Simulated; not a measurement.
# CH2CaNaS at 3 levels of theory: results, times and hardware

CH2CaNaS has 6 atoms, and is taken here with a charge of −1 and with spin multiplicity 3, which need not be its ground state. A run at the CCSD(T)/def2-SVPD level (108 basis functions) needed 49 s, on 2 threads of an Arm Neoverse V2.

Neighbour distances include: Ca–S 2.56 Å, Na–S 2.67 Å, Ca–C 2.35 Å, C–S 1.88 Å. Single points, run with an electronic-structure code. Settings: unrestricted. Hardware for each run: 2 threads of an Arm Neoverse V2.

| Method | Basis | Energy (hartree) | Correlation energy (hartree) | Wall time | Notes |
| --- | --- | --- | --- | --- | --- |
| PBE0 | def2-TZVPD (172 functions) | −1276.98531 | – | 16 s | also forces |
| MP2 | def2-TZVPPD (193 functions) | −1275.97353 | −0.73173 | 13 s | 12 frozen orbitals |
| CCSD(T) | def2-SVPD (108 functions) | −1275.40560 | −0.47763 | 49 s | 12 frozen orbitals |

No ratio to PBE0/def2-TZVPD is drawn for MP2/def2-TZVPPD or CCSD(T)/def2-SVPD, since the runs differ in settings. The highest filled level lies above zero in at least one run, where the extra charge is then held only by the finite basis.

The CCSD(T)/def2-SVPD run was launched with `dft run input.yaml --threads 2 --pin off --max-ram 4350MiB --events-out events.jsonl --progress --plain --runs-dir runs`.

Times are wall-clock times, each measured once on a shared host, where other jobs can slow it. The program was a development build of December 2026, and later builds may differ in speed. Unless noted, its times include a search for a lower state from other starts. The results hold for the settings shown, and need not be converged.
